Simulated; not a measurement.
# CHGaInP: results and run times by method

CHGaInP has 5 atoms, and is taken here as neutral and with spin multiplicity 1. A run at the r²SCAN-D4/def2-SVP level (95 basis functions) took 3.6 s, on 1 thread of an AMD EPYC 7R43 (Zen 3). Every run below took under a minute.

Neighbour distances: In–Ga 3.23 Å, In–C 2.30 Å, C–P 1.58 Å. No bond of normal length joins CGaInP and H, which come within 2.00 Å. Single points, run with an electronic-structure code. Each run used 1 thread of an AMD EPYC 7R43 (Zen 3).

| Method | Basis | Energy (hartree) | HOMO–LUMO gap (eV) | Wall time | Notes |
| --- | --- | --- | --- | --- | --- |
| r²SCAN-D4 | def2-SVP (95 functions) | −2494.58854 | 2.40 | 3.6 s | no search from other starts; core potential |
| HF | STO-3G (60 functions) | −7958.41042 | – | 11 s |  |

No ratio is drawn from the two times, since the runs differ in settings.

The r²SCAN-D4/def2-SVP run was launched with `dft run input.yaml --threads 1 --pin off --max-ram 2610MiB --events-out events.jsonl --progress --plain --runs-dir runs`.

Times are wall-clock times, each measured once on a shared host, where other jobs can slow it. The times of the program are those of a development build of December 2026. Unless noted, its times include a search for a lower state from other starts. Results belong to these settings; their convergence is not shown here.
